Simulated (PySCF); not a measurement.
# How long does PBE0 take for C4H14B2S?

C4H14B2S (SMILES CB(C)[BH2-][S+](C)C) has 21 atoms, and is taken here as neutral and with spin multiplicity 1. An NMR calculation at the PBE0/pcSseg-1 level (196 basis functions) took 54 s in PySCF, on 1 thread of an Arm Neoverse N1. Every run below took under a minute.

Neighbour distances include: C–S 1.80 Å, B–S 1.94 Å, B–C 1.58 to 1.59 Å, B–B 1.70 Å. NMR calculations, run with PySCF 2.14.0 (with in-house routines). Settings: pcSseg-1 (196 functions); density fitting. Each run used 1 thread of an Arm Neoverse N1.
- PBE0 (continuum solvent, water): 54 s; mean C shielding 160.4 ppm, mean H shielding 29.66 ppm, HOMO–LUMO gap 6.75 eV
- mPW1PW91: 52 s; mean C shielding 159.1 ppm, mean H shielding 29.77 ppm, HOMO–LUMO gap 6.81 eV

No ratio is drawn from the two times, since the runs differ in settings.

Times are wall-clock times, each measured once on a host shared with other jobs, which makes it rough. Results belong to these settings; their convergence is not shown here.
